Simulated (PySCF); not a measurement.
# What KT2 and PBE0 cost for C6H11O2P

C6H11O2P (SMILES CP(=O)(O)C1=CCCC1) has 20 atoms, and is taken here as neutral and with spin multiplicity 1. An NMR calculation at the PBE0/pcSseg-1 level (215 basis functions) took 37 s in PySCF, on 1 thread of an Arm Neoverse V1.

Neighbour distances include: P–O 1.49 to 1.64 Å, C–P 1.79 to 1.80 Å, C–C 1.34 to 1.54 Å, O–H 0.97 Å. NMR calculations, run with PySCF 2.14.0 (with in-house routines). Settings: pcSseg-1 (215 functions); density fitting. Each run used 1 thread of an Arm Neoverse V1.

| Method | Mean C shielding (ppm) | Mean H shielding (ppm) | HOMO–LUMO gap (eV) | Wall time | Notes |
| --- | --- | --- | --- | --- | --- |
| KT2 | 117.0 | 28.83 | 4.77 | 60 s |  |
| PBE0 | 114.9 | 28.70 | 6.94 | 37 s | continuum solvent, methanol |

No ratio is drawn from the two times, since the runs differ in settings.

Each time is the wall time of a single run on a host shared with other jobs, which makes it rough. Results belong to these settings; their convergence is not shown here.
